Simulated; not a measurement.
The cost of calculations on SbAsP2

SbAsP2 has 4 atoms, and is taken here as neutral and with spin multiplicity 3, which need not be its ground state. A run at the PBE0-D4/def2-TZVP level (172 basis functions) needed 23 s, on 4 threads of an Arm Neoverse V1. Every run below took under a minute.

Neighbour distances: Sb–As 2.63 Å, Sb–P 2.54 Å, As–P 2.34 Å, P–P 2.23 Å. Single points, run with an electronic-structure code. Settings: def2-TZVP (172 functions); unrestricted; no search from other starts; core potential. Hardware for each run: 4 threads of an Arm Neoverse V1.

Method     Energy (hartree)  Wall time  Notes
PBE-D4     −3158.20174       11 s       started from an earlier run
r²SCAN-D4  −3158.86922       27 s       started from an earlier run
PBE0-D4    −3158.31999       23 s

No ratio to PBE-D4 is drawn for r²SCAN-D4 or PBE0-D4, because of different settings or a start from an earlier run.

The PBE0-D4 run was launched with:
    dft run in.yaml --threads 4 --pin off --events-out ev --progress --plain --max-ram 3916MiB

Times are wall-clock times, each measured once on a host shared with other jobs, which makes it rough. The program was a development build of December 2026, and later builds may differ in speed. The results hold for the settings shown, and need not be converged.
